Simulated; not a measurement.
# How long does r²SCAN take for Cd3GaBSe3?

The system is a crystal of composition Cd3GaBSe3. A run at the r²SCAN level (8 atoms, 6×6×6 k mesh) finished in 31 s, on 1 thread of an Intel Xeon 6975P-C (Granite Rapids).

Cell: 8 atoms, space group P-62m, edges of 6.226, 6.226 and 5.438 Å, angles of 90°, 90° and 120°, 22.82 Å³ per atom. Single points with forces and stress, computed with an electronic-structure code. Settings: a 6×6×6 k mesh; no spin polarisation. Each run used 1 thread of an Intel Xeon 6975P-C (Granite Rapids).
- PBE (plane waves to 420 eV with PAW; also bands on a path, DOS, Bader charges, populations and fields on a grid): 2.4 min; no gap, pressure 0.0 GPa, largest force 0.006 eV/Å
- r²SCAN (plane waves to 500 eV with PAW): 31 s; no gap, pressure −1.5 GPa, largest force 0.149 eV/Å

No ratio is drawn from the two times, since the runs differ in settings.

The r²SCAN run was launched with `dft run input.yaml --threads 1 --pin off --max-ram 2560MiB --backend cpu --events-out ev --progress --plain --runs-dir out`.

Each time is the wall time of a single run on a shared host, where other jobs can slow it. The program was a development build of December 2026, and later builds may differ in speed. Results belong to these settings; their convergence is not shown here.
